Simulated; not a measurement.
# How long does MP2 take for HfSi4?

HfSi4 has 5 atoms, and is taken here with a charge of −1 and with spin multiplicity 2. A run at the MP2/def2-TZVPD level (215 basis functions) finished in 14 s, on 4 threads of an Intel Xeon Platinum 8581C (Emerald Rapids), building on an earlier run. Every run below took under a minute.

Neighbour distances: Hf–Si 2.50 to 2.51 Å, Si–Si 2.13 to 2.33 Å. Single points, run with an electronic-structure code. Settings: def2-TZVPD (215 functions); unrestricted; no search from other starts; core potential; started from an earlier run. Each run used 4 threads of an Intel Xeon Platinum 8581C (Emerald Rapids).
- LDA: 2.0 s; energy −1201.21927 hartree
- BLYP-D4: 8.5 s; energy −1205.91757 hartree
- r²SCAN-D4: 19 s; energy −1205.81910 hartree
- BHLYP-D4: 17 s; energy −1205.77200 hartree
- PBE0-D4: 17 s; energy −1205.40871 hartree
- MP2 (20 frozen orbitals): 14 s; energy −1203.70744 hartree, correlation energy −0.64680 hartree

No ratio to LDA is drawn for the higher levels, because of a start from an earlier run. ⟨S²⟩ of the unrestricted determinant reaches 2.90, against 0.75 for a pure spin state.

The MP2 run was launched with `dft run in.yaml --threads 4 --pin off --events-out ev --progress --plain --max-ram 4787MiB`.

Times are wall-clock times, each measured once on a host shared with other jobs, which makes it rough. The times of the program are those of a development build of December 2026. Results belong to these settings; their convergence is not shown here.
